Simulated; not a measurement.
V2Ge2O7 at 2 levels of theory: results, times and hardware

The system is a periodic cell of composition V2Ge2O7. A run at the r²SCAN level (22 atoms, 6×6×4 k mesh) took 5.5 min, on 1 thread of an Arm Neoverse V1. Every run below took under ten minutes.

Cell: 22 atoms, space group C2/c, edges of 5.599, 5.599 and 10.073 Å, angles of 103.1°, 103.1° and 97.3°, 13.37 Å³ per atom. Single points with forces, stress, populations and field gradients, computed with an electronic-structure code. Settings: a 6×6×4 k mesh; no spin polarisation. Each run used 1 thread of an Arm Neoverse V1.

Method  Basis        Gap (eV)  Pressure (GPa)  Largest force (eV/Å)  Wall time  Notes
PBE     PAW, 420 eV  0.01      −3.6            1.719                 2.6 min
r²SCAN  PAW, 500 eV  none      −9.5            1.392                 5.5 min    also fields on a grid

No cost ratio is given, since the runs differ in settings. The forces show that the atoms are well away from equilibrium.

The r²SCAN run was launched with:
    dft run input.yaml --threads 1 --pin off --max-ram 2560MiB --backend cpu --events-out ev --progress --plain --runs-dir out

Times are wall-clock times, each measured once on a shared host, where other jobs can slow it. The times of the program are those of a development build of December 2026. Gaps are read on the k mesh, which can miss the band edges. Results belong to these settings; their convergence is not shown here.
